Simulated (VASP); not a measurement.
# AgSb: results and run times by method

The system is a crystal of composition AgSb. A run at the r²SCAN level (8 atoms, 6×8×4 k mesh) needed 20 min in VASP, with 1 MPI rank on an Intel Xeon.

Cell: 8 atoms, space group Pmma, edges of 5.372, 4.380 and 8.143 Å, angles of 90°, 23.95 Å³ per atom. Single point with forces and stress, computed with VASP 6.6.1. Settings: plane waves to 550 eV with PAW (Ag, Sb); a 6×8×4 k mesh; no spin polarisation. r²SCAN took 20 min with 1 MPI rank on an Intel Xeon. Result: no gap, pressure 28.1 GPa, largest force 5.039 eV/Å.

The forces show that the atoms are well away from equilibrium. The time of r²SCAN includes a first step with PBE, which took 5.3 min.

Another cell: 4 atoms, space group Pmma, edges of 5.260, 3.418 and 5.518 Å, angles of 90°, 24.80 Å³ per atom. Single point with forces and stress, computed with VASP 6.6.1. Settings: plane waves to 520 eV with PAW (Ag, Sb); an 8×12×8 k mesh; no spin polarisation. PBEsol took 5.2 min with 1 MPI rank on an Intel Xeon 6975P-C (Granite Rapids). Result: no gap, pressure −7.1 GPa, largest force 0.196 eV/Å.

Each step of the r²SCAN run was launched with `mpirun -np 1 vasp_std > vasp.out`.

Each time is the wall time of a single run on a host shared with other jobs, which makes it rough. Results belong to these settings; their convergence is not shown here.
